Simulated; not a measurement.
# ZrSb at 3 levels of theory: results, times and hardware

The system is a crystal of composition ZrSb. A run at the r²SCAN level (4 atoms, 10×10×6 k mesh) finished in 19 s, on 2 threads of an Arm Neoverse V1.

Cell: 4 atoms, space group P6_3/mmc, edges of 3.987, 3.987 and 7.311 Å, angles of 90°, 90° and 120°, 25.16 Å³ per atom. Single points with forces, stress and populations, computed with an electronic-structure code. Settings: a 10×10×6 k mesh; no spin polarisation. Each one ran with 2 threads of an Arm Neoverse V1.
- LDA (plane waves to 420 eV with PAW): 6.2 s; no gap, pressure −5.6 GPa
- PBEsol (plane waves to 420 eV with PAW): 6.5 s; no gap, pressure −3.5 GPa
- r²SCAN (plane waves to 500 eV with PAW; also fields on a grid): 19 s; no gap, pressure −0.4 GPa

No ratio to LDA is drawn for r²SCAN, since the runs differ in settings.

The r²SCAN run was launched with `dft run input.yaml --threads 2 --pin off --max-ram 2662MiB --backend cpu --events-out ev --progress --plain --runs-dir out`.

Times are wall-clock times, each measured once on a host shared with other jobs, which makes it rough. The times of the program are those of a development build of December 2026. Results belong to these settings; their convergence is not shown here.
